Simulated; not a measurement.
The cost of calculations on LiBe

LiBe has 2 atoms, and is taken here as neutral and with spin multiplicity 4, which need not be its ground state. A run at the CCSD(T)/def2-QZVPP level (71 basis functions) took 3.7 s, on 4 threads of an Arm Neoverse V2.

Neighbour distances: Li–Be 2.58 Å. Single points, computed with an electronic-structure code. Settings: def2-QZVPP (71 functions); unrestricted.

Method   Energy (hartree)  Correlation energy (hartree)  Wall time  Hardware                    Notes
BLYP     −22.07166         –                             7.5 s      1 thread, Arm Neoverse V2
PBE      −22.03171         –                             6.0 s      1 thread, Arm Neoverse V2
B97M-V   −22.12644         –                             20 s       1 thread, Arm Neoverse V2
r²SCAN   −22.07796         –                             11 s       1 thread, Arm Neoverse V2
HF       −21.95656         –                             0.78 s     1 thread, Arm Neoverse V2
B3LYP    −22.09331         –                             4.6 s      1 thread, Arm Neoverse V2
PBE0     −22.04134         –                             4.4 s      1 thread, Arm Neoverse V2
ωB97M-V  −22.04989         –                             8.0 s      1 thread, Arm Neoverse V2
B2PLYP   −22.04235         –                             2.7 s      1 thread, Arm Neoverse V2   2 frozen orbitals
CCSD(T)  −21.97314         −0.01658                      3.7 s      4 threads, Arm Neoverse V2  2 frozen orbitals

No ratio to PBE is drawn for the higher levels, because of different hardware or searches for a lower state.

The CCSD(T) run was launched with:
    dft run in.yaml --threads 4 --pin off --events-out ev --progress --plain --max-ram 9574MiB

Times are wall-clock times, each measured once on a shared host, where other jobs can slow it. The times of the program are those of a development build of December 2026. Unless noted, its times include a search for a lower state from other starts. Results belong to these settings; their convergence is not shown here.
